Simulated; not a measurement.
# Timings for MoGe12: PBE, RPA@PBE and more

MoGe12 has 13 atoms, and is taken here as neutral and with spin multiplicity 1. A run at the RPA@PBE/def2-SVP level (415 basis functions) needed 8.5 s, on one NVIDIA H100 GPU and 2 threads of an AMD EPYC 7R13 (Zen 3), building on an earlier run. Every run below took under five minutes.

Neighbour distances: Mo–Ge 2.48 to 3.10 Å, Ge–Ge 2.46 to 2.89 Å. Single points, computed with an electronic-structure code. Settings: no search from other starts.

| Method | Basis | Energy (hartree) | Correlation energy (hartree) | HOMO–LUMO gap (eV) | Dipole (D) | Wall time | Hardware | Notes |
| --- | --- | --- | --- | --- | --- | --- | --- | --- |
| LDA | def2-TZVP (616 functions) | −24954.88511 | – | 1.11 | – | 4.3 s | 1 × NVIDIA H100 + 2 threads, AMD EPYC 7R13 (Zen 3) | density fitting; core potential; started from an earlier run |
| PBE-D4 | def2-TZVP (616 functions) | −24989.06994 | – | 1.14 | 1.00 | 6.0 s | 1 × NVIDIA H100 + 2 threads, AMD EPYC 7R13 (Zen 3) | density fitting; core potential; started from an earlier run; also forces |
| r²SCAN-D4 | def2-TZVP (616 functions) | −24992.63086 | – | 1.29 | – | 7.0 s | 1 × NVIDIA H100 + 2 threads, AMD EPYC 7R13 (Zen 3) | density fitting; core potential; started from an earlier run |
| HF | STO-3G (243 functions) | −28557.14327 | – | 6.70 | – | 72 s | 2 threads, AMD EPYC 7R13 (Zen 3) |  |
| PBE0-D4 | def2-TZVP (616 functions) | −24989.58457 | – | 2.40 | – | 7.0 s | 1 × NVIDIA H100 + 2 threads, AMD EPYC 7R13 (Zen 3) | density fitting; core potential; started from an earlier run |
| MP2 | def2-SVP (415 functions) | −24972.25021 | −3.40812 | – | – | 10 s | 1 × NVIDIA H100 + 2 threads, AMD EPYC 7R13 (Zen 3) | 108 frozen orbitals; core potential; started from an earlier run |
| RPA@PBE | def2-SVP (415 functions) | −24972.93806 | −4.32457 | – | – | 8.5 s | 1 × NVIDIA H100 + 2 threads, AMD EPYC 7R13 (Zen 3) | 108 frozen orbitals; core potential; started from an earlier run |

No ratio to PBE-D4/def2-TZVP is drawn for the higher levels, since the runs differ in settings.

The RPA@PBE/def2-SVP run was launched with `dft run in.yaml --threads 2 --pin off --events-out ev --progress --plain --max-ram 22528MiB --backend cuda --devices 0, --max-vram 18GiB`.

Each time is the wall time of a single run on a shared host, where other jobs can slow it. Other jobs may have used the GPU too. The program was a development build of December 2026, and later builds may differ in speed. The results hold for the settings shown, and need not be converged.
